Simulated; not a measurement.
# The cost of calculations on C4H8Cl2

C4H8Cl2 (SMILES CC(C)(Cl)CCl) has 14 atoms, and is taken here as neutral and with spin multiplicity 1. A run at the CCSD(T)/def2-SVP level (132 basis functions) finished in 30 s, on 2 threads of an Arm Neoverse V1. Every run below took under a minute.

Neighbour distances: C–Cl 1.81 to 1.85 Å, C–C 1.52 to 1.53 Å, C–H 1.10 Å. Single points, run with an electronic-structure code. Each one ran with 2 threads of an Arm Neoverse V1.
- PBE0 (def2-SVPD, 198 functions; also forces): 9.6 s; energy −1076.78361 hartree, HOMO–LUMO gap 8.30 eV, dipole 0.76 D
- MP2 (def2-TZVPP, 320 functions; 14 frozen orbitals): 14 s; energy −1076.30406 hartree, correlation energy −1.08366 hartree
- CCSD(T) (def2-SVP, 132 functions; 14 frozen orbitals): 30 s; energy −1075.67914 hartree, correlation energy −0.94519 hartree

No ratio to PBE0/def2-SVPD is drawn for MP2/def2-TZVPP or CCSD(T)/def2-SVP, since the runs differ in settings.

Another geometry was used too. Neighbour distances: C–Cl 1.78 to 1.81 Å, C–C 1.52 to 1.53 Å, C–H 1.09 Å. Single point, computed with an electronic-structure code. Settings: def2-SVP (132 functions); no search from other starts. r²SCAN-D4 took 2.8 s on 2 threads of an AMD EPYC 7R43 (Zen 3). Result: energy −1077.09409 hartree, HOMO–LUMO gap 6.98 eV.

The CCSD(T)/def2-SVP run was launched with `dft run input.yaml --threads 2 --pin off --max-ram 4350MiB --events-out events.jsonl --progress --plain --runs-dir runs`.

Times are wall-clock times, each measured once on a host shared with other jobs, which makes it rough. The program was a development build of December 2026, and later builds may differ in speed. Unless noted, its times include a search for a lower state from other starts. Results belong to these settings; their convergence is not shown here.
